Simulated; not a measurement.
How long does CCSD(T) take for C2H7NOSi2?

C2H7NOSi2 (SMILES C#CN([SiH3])[SiH2]O) has 13 atoms, and is taken here as neutral and with spin multiplicity 1. A run at the CCSD(T)/def2-SVP level (127 basis functions) took 32 s, on 2 threads of an Intel Xeon at 2.5 GHz (Skylake/Cascade Lake). Every run below took under a minute.

Neighbour distances include: Si–O 1.66 Å, Si–N 1.77 Å, C–N 1.35 Å, C–C 1.21 Å. Single points, run with an electronic-structure code. Each one ran with 2 threads of an Intel Xeon at 2.5 GHz (Skylake/Cascade Lake).

Method   Basis                       Energy (hartree)  Correlation energy (hartree)  Wall time  Notes
MP2      def2-TZVPP (306 functions)  −788.12030        −0.99515                      25 s       14 frozen orbitals
CCSD(T)  def2-SVP (127 functions)    −787.54141        −0.87931                      32 s       14 frozen orbitals

No ratio is drawn from the two times, since the runs differ in settings.

Another geometry was used too. Neighbour distances include: Si–O 1.62 Å, Si–N 1.74 to 1.76 Å, C–N 1.34 Å, C–C 1.20 Å. Single point, run with an electronic-structure code. Settings: def2-SVP (127 functions); no search from other starts. r²SCAN-D4 took 6.0 s on 2 threads of an Intel Xeon at 2.5 GHz (Skylake/Cascade Lake). Result: energy −788.86690 hartree, HOMO–LUMO gap 5.47 eV.

The CCSD(T)/def2-SVP run was launched with:
    dft run input.yaml --threads 2 --pin off --max-ram 5220MiB --events-out events.jsonl --progress --plain --runs-dir runs

Each time is the wall time of a single run on a shared host, where other jobs can slow it. The program was a development build of December 2026, and later builds may differ in speed. Unless noted, its times include a search for a lower state from other starts. The results hold for the settings shown, and need not be converged.
